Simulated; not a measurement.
# C2H5Si at 2 levels of theory: results, times and hardware

C2H5Si (SMILES C[C+]=[SiH2]) has 8 atoms, and is taken here with a charge of +1 and with spin multiplicity 1. A geometry optimisation at the PBE0-D4/def2-TZVP level (129 basis functions) finished in 34 s, on 2 threads of an Arm Neoverse V2. Every run below took under five minutes.

Neighbour distances at the start: Si–C 1.77 Å, C–C 1.40 Å, Si–H 1.45 Å, C–H 1.09 to 1.11 Å. Geometry optimisations, run with an electronic-structure code.
- r²SCAN-D4 (def2-SVP, 71 functions): 79 s on 1 thread of an Intel Xeon Platinum 8259CL (Cascade Lake); energy −368.06245 hartree
- PBE0-D4 (def2-TZVP, 129 functions): 34 s on 2 threads of an Arm Neoverse V2; energy −368.10785 hartree

No cost ratio is given, since the runs differ in hardware and settings.

The PBE0-D4/def2-TZVP run was launched with `dft run in.yaml --threads 2 --pin off --events-out ev --progress --plain --max-ram 4352MiB`.

Times are wall-clock times, each measured once on a shared host, where other jobs can slow it. The program was a development build of December 2026, and later builds may differ in speed. Unless noted, its times include a search for a lower state from other starts. Results belong to these settings; their convergence is not shown here.
